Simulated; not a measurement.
# Ti8CuO16 at 3 levels of theory: results, times and hardware

The system is a supercell of composition Ti8CuO16 with a charge of +1 per cell. A run at the HSE06 level (25 atoms, 1×1×1 shifted k mesh) took 16 s, on 8 threads of an Intel Xeon Platinum 8259CL (Cascade Lake). Every run below took under a minute.

Cell: 25 atoms, edges of 6.567, 6.567 and 5.927 Å, angles of 90°, 10.22 Å³ per atom. Single points with forces, computed with an electronic-structure code. Settings: no spin polarisation. Each one ran with 8 threads of an Intel Xeon Platinum 8259CL (Cascade Lake).
- PBE (plane waves to 420 eV with PAW (an earlier set); 2×2×2 shifted mesh): 3.5 s; gap 0.92 eV, largest force 0.126 eV/Å
- r²SCAN (plane waves to 500 eV with PAW (an earlier set); 1×1×1 shifted mesh): 3.3 s; gap 1.06 eV, largest force 0.257 eV/Å
- HSE06 (plane waves to 420 eV with PAW (an earlier set); 1×1×1 shifted mesh): 16 s; gap 2.15 eV, largest force 0.343 eV/Å

No ratio to PBE is drawn for r²SCAN or HSE06, since the runs differ in settings.

The HSE06 run was launched with `dft run input.yaml --threads 8 --pin off --max-ram 18841MiB --backend cpu --events-out ev --progress --plain --runs-dir out`.

Each time is the wall time of a single run on a host shared with other jobs, which makes it rough. The program was a development build of December 2026, and later builds may differ in speed. Gaps lie between the cell's highest filled and lowest empty level on the k mesh. The 1×1×1 mesh is coarse, and a denser one would cost more. Results belong to these settings; their convergence is not shown here.
